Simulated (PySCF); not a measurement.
# What PBE and B3LYP cost for C2H5FGeO2

C2H5FGeO2 (SMILES [F][GeH]1[O]CC[O]1) has 11 atoms, and is taken here as neutral and with spin multiplicity 1. An NMR calculation at the B3LYP/pcSseg-1 level (151 basis functions) needed 14 s in PySCF, on 1 thread of an Arm Neoverse V1. Every run below took under a minute.

Neighbour distances include: Ge–F 1.73 Å, Ge–O 1.77 Å, C–O 1.42 Å, C–C 1.53 Å. NMR calculations, computed with PySCF 2.14.0 (with in-house routines). Settings: pcSseg-1 (151 functions); density fitting. Each run used 1 thread of an Arm Neoverse V1.

| Method | Mean C shielding (ppm) | Mean H shielding (ppm) | HOMO–LUMO gap (eV) | Wall time |
| --- | --- | --- | --- | --- |
| BP86 | 108.9 | 26.75 | 5.69 | 21 s |
| PBE | 109.3 | 26.69 | 5.68 | 21 s |
| B3LYP | 109.6 | 27.03 | 7.77 | 14 s |
| PBE0 | 116.4 | 26.94 | 8.38 | 14 s |
| ωB97X-D | 116.8 | 27.10 | 12.14 | 19 s |

With matching settings and hardware, PBE0 took about 0.68 times as long as PBE. A ratio under one can come from fewer iterations or a quieter host.

Times are wall-clock times, each measured once on a shared host, where other jobs can slow it. Results belong to these settings; their convergence is not shown here.
